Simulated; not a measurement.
# GeSiHOF2 at 2 levels of theory: results, times and hardware

GeSiHOF2 (SMILES O[Si]=[Ge]([F])[F]) has 6 atoms, and is taken here as neutral and with spin multiplicity 2. A run at the r²SCAN-D4/def2-SVP level (97 basis functions) took 2.0 s, on 2 threads of an Intel Xeon 6975P-C (Granite Rapids). Every run below took under ten seconds.

Neighbour distances: Ge–Si 2.69 Å, Ge–F 1.89 to 1.92 Å, Si–O 1.60 Å, O–H 0.96 Å. Single points, run with an electronic-structure code. Settings: unrestricted. Each run used 2 threads of an Intel Xeon 6975P-C (Granite Rapids).
- r²SCAN-D4 (def2-SVP, 97 functions; no search from other starts): 2.0 s; energy −2641.34355 hartree
- HF (STO-3G, 43 functions): 0.36 s; energy −2607.77127 hartree

No ratio is drawn from the two times, since the runs differ in settings.

The r²SCAN-D4/def2-SVP run was launched with `dft run input.yaml --threads 2 --pin off --max-ram 4350MiB --events-out events.jsonl --progress --plain --runs-dir runs`.

Each time is the wall time of a single run on a host shared with other jobs, which makes it rough. The times of the program are those of a development build of December 2026. Unless noted, its times include a search for a lower state from other starts. The results hold for the settings shown, and need not be converged.
